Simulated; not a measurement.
# GaH3Te: results and run times by method

GaH3Te has 5 atoms, and is taken here as neutral and with spin multiplicity 1. A run at the CCSD(T)/def2-TZVPP level (140 basis functions) took 31 s, on 2 threads of an Arm Neoverse V2. Every run below took under a minute.

Neighbour distances: Ga–Te 3.04 Å, Te–H 1.65 to 1.67 Å, Ga–H 1.71 Å. Single points, run with an electronic-structure code. Settings: def2-TZVPP (140 functions); core potential. Each run used 2 threads of an Arm Neoverse V2.

| Method | Energy (hartree) | Correlation energy (hartree) | HOMO–LUMO gap (eV) | Wall time | Notes |
| --- | --- | --- | --- | --- | --- |
| PBE-D4 | −2194.33909 | – | – | 1.5 s |  |
| r²SCAN-D4 | −2194.72606 | – | – | 3.3 s |  |
| B3LYP-D4 | −2194.79369 | – | – | 2.2 s |  |
| PBE0-D4 | −2194.39373 | – | 4.21 | 2.1 s |  |
| ωB97M-V | −2194.49179 | – | – | 7.0 s |  |
| CCSD(T) | −2192.66084 | −0.71053 | – | 31 s | 13 frozen orbitals |

With matching settings and hardware, r²SCAN-D4 took about 2.2 times as long as PBE-D4, ωB97M-V about 4.7 times and CCSD(T) about 20 times.

The CCSD(T) run was launched with `dft run in.yaml --threads 2 --pin off --events-out ev --progress --plain --max-ram 4352MiB`.

Times are wall-clock times, each measured once on a host shared with other jobs, which makes it rough. The program was a development build of December 2026, and later builds may differ in speed. Unless noted, its times include a search for a lower state from other starts. The results hold for the settings shown, and need not be converged.
